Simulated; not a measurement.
# Timings for CHFGe: r²SCAN, CCSD(T) and more

CHFGe (SMILES [CH]#[Ge][F]) has 4 atoms, and is taken here as neutral and with spin multiplicity 1. A run at the CCSD(T)/def2-TZVPP level (124 basis functions) finished in 12 s, on 1 thread of an Intel Xeon 6975P-C (Granite Rapids). Every run below took under a minute.

Neighbour distances: Ge–F 1.73 Å, Ge–C 1.75 Å, C–H 1.10 Å. Single points, computed with an electronic-structure code. Each run used 1 thread of an Intel Xeon 6975P-C (Granite Rapids).
- PBE0 (def2-TZVPD, 140 functions; also forces): 2.1 s; energy −2215.08359 hartree, HOMO–LUMO gap 2.99 eV, dipole 1.51 D
- CCSD(T) (def2-TZVPP, 124 functions; 11 frozen orbitals): 12 s; energy −2213.86873 hartree, correlation energy −0.68732 hartree

No ratio is drawn from the two times, since the runs differ in settings.

Another geometry was used too. Neighbour distances: Ge–F 1.78 Å, Ge–C 1.79 Å, C–H 1.09 Å. Single point, computed with an electronic-structure code. Settings: def2-SVP (65 functions); no search from other starts. r²SCAN-D4 took 0.68 s on 1 thread of an Intel Xeon 6975P-C (Granite Rapids). Result: energy −2214.98347 hartree.

The CCSD(T)/def2-TZVPP run was launched with `dft run input.yaml --threads 1 --pin off --max-ram 2610MiB --events-out events.jsonl --progress --plain --runs-dir runs`.

Times are wall-clock times, each measured once on a shared host, where other jobs can slow it. The program was a development build of December 2026, and later builds may differ in speed. Unless noted, its times include a search for a lower state from other starts. Results belong to these settings; their convergence is not shown here.
